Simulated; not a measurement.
# Timings for VTe2: PBE and r²SCAN

The system is a crystal of composition VTe2. A relaxation of cell and atoms at the r²SCAN level (3 atoms, 12×12×8 k mesh) finished in 5.2 min, on 1 thread of an AMD EPYC 9R14 (Zen 4).

Starting cell: 3 atoms, space group P-3m1, edges of 3.656, 3.656 and 6.954 Å, angles of 90°, 90° and 120°, 26.83 Å³ per atom. Relaxations of cell and atoms, computed with an electronic-structure code. Further output: populations. Settings: spin-polarised.
- PBE-D3(BJ) (plane waves to 420 eV with PAW; 15×15×8 mesh): 10 min on 1 thread of an Arm Neoverse V1; relaxed volume 23.49 Å³/atom, no gap, net moment 0.74 μB
- r²SCAN (plane waves to 500 eV with PAW; 12×12×8 mesh): 5.2 min on 1 thread of an AMD EPYC 9R14 (Zen 4); relaxed volume 27.67 Å³/atom, no gap, net moment 1.35 μB

No ratio is drawn from the two times, since the runs differ in hardware and settings.

The r²SCAN run was launched with `dft run input.yaml --threads 1 --pin off --max-ram 2560MiB --backend cpu --events-out ev --progress --plain --runs-dir out`.

Times are wall-clock times, each measured once on a host shared with other jobs, which makes it rough. The times of the program are those of a development build of December 2026. With spin, its times can include a search for a lower state. Some runs may not have reached the lowest state. The results hold for the settings shown, and need not be converged.
